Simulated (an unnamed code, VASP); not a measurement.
# Cs2PdP2: PBEsol and r²SCAN

The system is a crystal of composition Cs2PdP2. A relaxation of cell and atoms at the r²SCAN+rVV10 level (5 atoms, 6×6×6 k mesh) took 2.1 min in the unnamed code, on 2 threads of an AMD EPYC (Zen 3).

Starting cell: 5 atoms, space group I4/mmm, edges of 8.542 Å, angles of 145.4°, 145.4° and 49.7°, 40.00 Å³ per atom. Relaxation of cell and atoms, run with the unnamed code. Settings: plane waves to 500 eV with PAW; a 6×6×6 k mesh; no spin polarisation. r²SCAN+rVV10 took 2.1 min on 2 threads of an AMD EPYC (Zen 3). Result: relaxed volume 40.73 Å³/atom, gap 0.40 eV.

The cell is the same as at the start above. Single point with forces and stress, computed with VASP 6.6.1. Settings: plane waves to 500 eV with PAW (Cs_sv, P, Pd); a 6×6×6 k mesh; no spin polarisation. PBEsol result: gap 0.25 eV, pressure 0.0 GPa, largest force 0.006 eV/Å.

The r²SCAN+rVV10 run was launched with `dft run input.yaml --threads 2 --pin off --max-ram 2211MiB --backend cpu --events-out ev --progress --plain --runs-dir out`.

Times are wall-clock times, each measured once on a shared host, where other jobs can slow it. The times of the unnamed code are those of a development build of December 2026. Gaps are read on the k mesh, which can miss the band edges. The results hold for the settings shown, and need not be converged.
